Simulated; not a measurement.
The cost of calculations on Li9

Li9 has 9 atoms, and is taken here with a charge of +1 and with spin multiplicity 3, which need not be its ground state. A run at the PBE0/def2-TZVP level (126 basis functions) finished in 9.5 s, on 4 threads of an Arm Neoverse V1. Every run below took under a minute.

Neighbour distances: Li–Li 2.65 to 3.16 Å. Single points, run with an electronic-structure code. Settings: def2-TZVP (126 functions); unrestricted; no search from other starts. Hardware for each run: 4 threads of an Arm Neoverse V1.

Method  Energy (hartree)  Wall time  Notes
PBE     −67.29142         8.5 s      started from an earlier run
r²SCAN  −67.44614         15 s       started from an earlier run
PBE0    −67.32792         9.5 s

No ratio to PBE is drawn for r²SCAN or PBE0, because of different settings or a start from an earlier run.

The PBE0 run was launched with:
    dft run in.yaml --threads 4 --pin off --events-out ev --progress --plain --max-ram 3916MiB

Times are wall-clock times, each measured once on a shared host, where other jobs can slow it. The program was a development build of December 2026, and later builds may differ in speed. Results belong to these settings; their convergence is not shown here.
